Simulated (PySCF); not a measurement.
# C8H8S: results and run times by method

C8H8S (SMILES c1ccc2c(c1)CCS2) has 17 atoms, and is taken here as neutral and with spin multiplicity 1. An NMR calculation at the PBE0/pcSseg-1 level (200 basis functions) needed 25 s in PySCF, on 1 thread of an Intel Xeon 6975P-C (Granite Rapids). Every run below took under a minute.

Neighbour distances: C–S 1.76 to 1.83 Å, C–C 1.38 to 1.53 Å, C–H 1.08 to 1.10 Å. NMR calculation, computed with PySCF 2.14.0 (with in-house routines). Settings: pcSseg-1 (200 functions); density fitting. PBE0 took 25 s on 1 thread of an Intel Xeon 6975P-C (Granite Rapids). Result: mean C shielding 75.7 ppm, mean H shielding 26.36 ppm, HOMO–LUMO gap 5.64 eV.

Another geometry was used too. Neighbour distances: C–S 1.74 to 1.83 Å, C–C 1.38 to 1.54 Å, C–H 1.08 to 1.10 Å. Single point, run with PySCF 2.14.0 (with in-house routines). Settings: def2-SVP (170 functions); density fitting; continuum solvent, cyclohexane. BHandHLYP took 11 s on 1 thread of an Intel Xeon 6975P-C (Granite Rapids). Result: energy −707.31943 hartree, HOMO–LUMO gap 7.49 eV, dipole 1.93 D.

Times are wall-clock times, each measured once on a host shared with other jobs, which makes it rough. Results belong to these settings; their convergence is not shown here.
